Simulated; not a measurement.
# Timings for Be2CdSe: PBE and r²SCAN

The system is a crystal of composition Be2CdSe. A run at the r²SCAN level (4 atoms, 12×12×6 k mesh) needed 96 s, on 1 thread of an Intel Xeon at 2.5 GHz (Skylake/Cascade Lake).

Cell: 4 atoms, space group P3m1, edges of 3.446, 3.446 and 8.165 Å, angles of 90°, 90° and 120°, 21.00 Å³ per atom. Single points with forces and stress, computed with an electronic-structure code. Settings: a 12×12×6 k mesh; no spin polarisation. Each run used 1 thread of an Intel Xeon at 2.5 GHz (Skylake/Cascade Lake).

| Method | Basis | Gap (eV) | Pressure (GPa) | Largest force (eV/Å) | Wall time | Notes |
| --- | --- | --- | --- | --- | --- | --- |
| PBE | PAW, 420 eV | none | 0.0 | 0.002 | 4.5 min | also bands on a path, DOS, Bader charges, populations and fields on a grid |
| r²SCAN | PAW, 500 eV | none | −0.6 | 0.198 | 96 s |  |

No cost ratio is given, since the runs differ in settings.

The r²SCAN run was launched with `dft run input.yaml --threads 1 --pin off --max-ram 2560MiB --backend cpu --events-out ev --progress --plain --runs-dir out`.

Each time is the wall time of a single run on a host shared with other jobs, which makes it rough. The program was a development build of December 2026, and later builds may differ in speed. Results belong to these settings; their convergence is not shown here.
